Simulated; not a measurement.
# How long does r²SCAN take for Lu2CuZn?

The system is a crystal of composition Lu2CuZn. A relaxation of cell and atoms at the r²SCAN level (4 atoms, 12×12×12 k mesh) needed 3.4 min, on 1 thread of an Arm Neoverse V1. Every run below took under five minutes.

Starting cell: 4 atoms, space group Fm-3m, edges of 4.819 Å, angles of 60°, 19.78 Å³ per atom. Relaxations of cell and atoms, computed with an electronic-structure code. Settings: a 12×12×12 k mesh; no spin polarisation.

| Method | Basis | Relaxed volume (Å³/atom) | Gap (eV) | Wall time | Hardware |
| --- | --- | --- | --- | --- | --- |
| PBE | PAW, 420 eV | 20.45 | none | 47 s | 1 thread, AMD EPYC 9R14 (Zen 4) |
| r²SCAN | PAW, 500 eV | 19.88 | none | 3.4 min | 1 thread, Arm Neoverse V1 |

No ratio is drawn from the two times, since the runs differ in hardware and settings.

The r²SCAN run was launched with `dft run input.yaml --threads 1 --pin off --max-ram 2560MiB --backend cpu --events-out ev --progress --plain --runs-dir out`.

Times are wall-clock times, each measured once on a shared host, where other jobs can slow it. The times of the program are those of a development build of December 2026. The results hold for the settings shown, and need not be converged.
